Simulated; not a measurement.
# C8H11S at 10 levels of theory: results, times and hardware

C8H11S (SMILES C[S+](C)c1ccccc1) has 20 atoms, and is taken here with a charge of +1 and with spin multiplicity 1. A run at the CCSD(T)/def2-SVP level (185 basis functions) needed 85 s, on 4 threads of an Intel Xeon Platinum 8259CL (Cascade Lake), building on an earlier run.

Neighbour distances: C–S 1.79 to 1.82 Å, C–C 1.39 to 1.40 Å, C–H 1.09 to 1.10 Å. Single points, computed with an electronic-structure code. Settings: no search from other starts. Each run used 4 threads of an Intel Xeon Platinum 8259CL (Cascade Lake).

| Method | Basis | Energy (hartree) | Correlation energy (hartree) | HOMO–LUMO gap (eV) | Wall time | Notes |
| --- | --- | --- | --- | --- | --- | --- |
| PBE-D4 | def2-TZVP (351 functions) | −708.96704 | – | 4.29 | 6.0 s | started from an earlier run |
| revPBE-D4 | def2-TZVP (351 functions) | −709.43980 | – | 4.30 | 6.5 s | started from an earlier run |
| r²SCAN-D4 | def2-TZVP (351 functions) | −709.32799 | – | 4.62 | 10 s | started from an earlier run |
| HF | 6-31G (107 functions) | −706.45229 | – | 12.06 | 1.4 s |  |
| B3LYP-D4 | def2-TZVP (351 functions) | −709.59249 | – | 5.75 | 11 s | started from an earlier run |
| BHLYP-D4 | def2-TZVP (351 functions) | −709.35667 | – | 7.96 | 12 s | started from an earlier run |
| PBE0-D4 | def2-TZVP (351 functions) | −709.03419 | – | 6.15 | 20 s | started from an earlier run; also forces |
| MP2 | def2-TZVP (351 functions) | −708.20163 | −1.43553 | – | 19 s | 13 frozen orbitals; started from an earlier run |
| RPA@PBE | def2-TZVP (351 functions) | −709.00935 | −2.32989 | – | 18 s | 13 frozen orbitals; started from an earlier run |
| CCSD(T) | def2-SVP (185 functions) | −707.61495 | −1.32733 | – | 85 s | 13 frozen orbitals; started from an earlier run |

No ratio to PBE-D4/def2-TZVP is drawn for the higher levels, because of different settings or a start from an earlier run.

The CCSD(T)/def2-SVP run was launched with `dft run in.yaml --threads 4 --pin off --events-out ev --progress --plain --max-ram 4787MiB`.

Each time is the wall time of a single run on a host shared with other jobs, which makes it rough. The program was a development build of December 2026, and later builds may differ in speed. The results hold for the settings shown, and need not be converged.
